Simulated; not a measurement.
# GaBHO at 3 levels of theory: results, times and hardware

GaBHO (SMILES O=[B][GaH]) has 4 atoms, and is taken here as neutral and with spin multiplicity 2. A run at the CCSD(T)/def2-TZVP level (116 basis functions) finished in 37 s, on 1 thread of an Intel Xeon 6975P-C (Granite Rapids). Every run below took under a minute.

Neighbour distances: Ga–B 2.10 Å, B–O 1.21 Å, Ga–H 1.60 Å. Single points, run with an electronic-structure code. Settings: unrestricted. Each one ran with 1 thread of an Intel Xeon 6975P-C (Granite Rapids).

| Method | Basis | Energy (hartree) | Correlation energy (hartree) | Dipole (D) | Wall time | Notes |
| --- | --- | --- | --- | --- | --- | --- |
| PBE0 | def2-TZVPD (140 functions) | −2025.19335 | – | 3.57 | 5.4 s | also forces |
| CCSD(T) | def2-TZVP (116 functions) | −2023.97627 | −0.54611 | – | 37 s | 11 frozen orbitals |

No cost ratio is given, since the runs differ in settings.

Another geometry was used too. Neighbour distances: Ga–B 2.44 Å, B–O 1.19 Å, Ga–H 1.86 Å. Single point, computed with an electronic-structure code. Settings: def2-SVP (65 functions); unrestricted; no search from other starts. r²SCAN-D4 took 1.3 s on 1 thread of an Intel Xeon 6975P-C (Granite Rapids). Result: energy −2025.11160 hartree.

The CCSD(T)/def2-TZVP run was launched with `dft run input.yaml --threads 1 --pin off --max-ram 2610MiB --events-out events.jsonl --progress --plain --runs-dir runs`.

Times are wall-clock times, each measured once on a host shared with other jobs, which makes it rough. The times of the program are those of a development build of December 2026. Unless noted, its times include a search for a lower state from other starts. The results hold for the settings shown, and need not be converged.
